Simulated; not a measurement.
# What PBE and CCSD(T) cost for SiH5SeCl

SiH5SeCl (SMILES [SeH2].[SiH3]Cl) has 8 atoms, and is taken here as neutral and with spin multiplicity 1. A run at the CCSD(T)/def2-TZVPPD level (241 basis functions) took 33 s, on 4 threads of an AMD EPYC 9R45 (Zen 5). Every run below took under a minute.

Neighbour distances: Si–Cl 2.06 Å, Se–H 1.47 Å, Si–H 1.48 Å. No bond of normal length joins SiH3Cl and H2Se, which come within 3.41 Å. Single points, run with an electronic-structure code. Each run used 4 threads of an AMD EPYC 9R45 (Zen 5).

| Method | Basis | Energy (hartree) | Correlation energy (hartree) | HOMO–LUMO gap (eV) | Wall time | Notes |
| --- | --- | --- | --- | --- | --- | --- |
| BLYP-D4 | def2-TZVPPD (241 functions) | −3154.34034 | – | – | 0.90 s |  |
| PBE-D4 | def2-TZVPPD (241 functions) | −3153.60176 | – | – | 0.75 s |  |
| B97M-V | def2-TZVPPD (241 functions) | −3153.67892 | – | – | 2.7 s |  |
| r²SCAN-D4 | def2-TZVPPD (241 functions) | −3154.23831 | – | – | 1.4 s |  |
| HF | STO-3G (41 functions) | −3116.66432 | – | – | 0.10 s |  |
| HSE06-D4 | def2-TZVPPD (241 functions) | −3153.73782 | – | – | 1.3 s |  |
| PBE0-D4 | def2-TZVPPD (241 functions) | −3153.75017 | – | 6.78 | 1.2 s |  |
| ωB97M-V | def2-TZVPPD (241 functions) | −3154.11291 | – | – | 3.2 s |  |
| B2PLYP | def2-TZVPPD (241 functions) | −3153.67545 | – | – | 2.0 s | 19 frozen orbitals |
| MP2 | def2-QZVPPD (418 functions) | −3152.26838 | −0.94699 | – | 6.5 s | 19 frozen orbitals |
| CCSD(T) | def2-TZVPPD (241 functions) | −3151.94277 | −0.69018 | – | 33 s | 19 frozen orbitals |

At the same numerical settings on the same kind of machine, ωB97M-V/def2-TZVPPD took about 1.2 times as long as B97M-V/def2-TZVPPD, B2PLYP/def2-TZVPPD about 0.74 times and CCSD(T)/def2-TZVPPD about 12 times. A ratio under one can come from fewer iterations or a quieter host. No ratio to B97M-V/def2-TZVPPD is drawn for MP2/def2-QZVPPD, since the runs differ in settings.

The CCSD(T)/def2-TZVPPD run was launched with `dft run in.yaml --threads 4 --pin off --events-out ev --progress --plain --max-ram 9574MiB`.

Each time is the wall time of a single run on a host shared with other jobs, which makes it rough. The program was a development build of December 2026, and later builds may differ in speed. Unless noted, its times include a search for a lower state from other starts. Results belong to these settings; their convergence is not shown here.
